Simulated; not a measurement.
# What HF and r²SCAN cost for GeSi2HClF

GeSi2HClF (SMILES F[Si][SiH]=[Ge][Cl]) has 6 atoms, and is taken here as neutral and with spin multiplicity 2. A run at the r²SCAN-D4/def2-SVP level (105 basis functions) finished in 3.9 s, on 2 threads of an Intel Xeon 6975P-C (Granite Rapids). Every run below took under ten seconds.

Neighbour distances include: Ge–Cl 2.19 Å, Ge–Si 2.41 Å, Si–Si 2.26 Å, Si–F 1.67 Å. Single points, computed with an electronic-structure code. Settings: unrestricted. Hardware for each run: 2 threads of an Intel Xeon 6975P-C (Granite Rapids).
- r²SCAN-D4 (def2-SVP, 105 functions; no search from other starts): 3.9 s; energy −3215.84194 hartree
- HF (STO-3G, 51 functions): 1.4 s; energy −3176.12305 hartree

No cost ratio is given, since the runs differ in settings. ⟨S²⟩ of the unrestricted determinant reaches 1.04, against 0.75 for a pure spin state.

The r²SCAN-D4/def2-SVP run was launched with `dft run input.yaml --threads 2 --pin off --max-ram 4350MiB --events-out events.jsonl --progress --plain --runs-dir runs`.

Times are wall-clock times, each measured once on a host shared with other jobs, which makes it rough. The program was a development build of December 2026, and later builds may differ in speed. Unless noted, its times include a search for a lower state from other starts. The results hold for the settings shown, and need not be converged.
